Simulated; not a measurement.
# Al3SiCN3: results and run times by method

The system is a periodic cell of composition Al3SiCN3. A run at the HSE06 level (96 atoms, 1×1×1 k mesh) took 3.9 min, on 7 threads of an Arm Neoverse V2. Every run below took under five minutes.

Cell: 96 atoms, space group P1, edges of 9.333, 10.764 and 10.005 Å, angles of 90°, 10.47 Å³ per atom. Single point with forces, populations and analysis of states, computed with an electronic-structure code. Settings: plane waves to 420 eV with PAW; a 1×1×1 k mesh; no spin polarisation. HSE06 took 3.9 min on 7 threads of an Arm Neoverse V2. Result: gap 4.48 eV, largest force 0.158 eV/Å.

Starting cell: 96 atoms, space group P1, edges of 9.313, 10.754 and 9.999 Å, angles of 90°, 10.43 Å³ per atom. Relaxation of the atoms and part of the cell, computed with an electronic-structure code. Further output: populations. Settings: plane waves to 420 eV with PAW; a 1×1×1 shifted k mesh; no spin polarisation; symmetry off. PBEsol took 79 s on 7 threads of an Arm Neoverse V2. Result: relaxed volume 10.47 Å³/atom, gap 3.64 eV.

Each time is the wall time of a single run on a shared host, where other jobs can slow it. The program was a development build of December 2026, and later builds may differ in speed. Gaps are read on the k mesh, which can miss the band edges. Results belong to these settings; their convergence is not shown here.
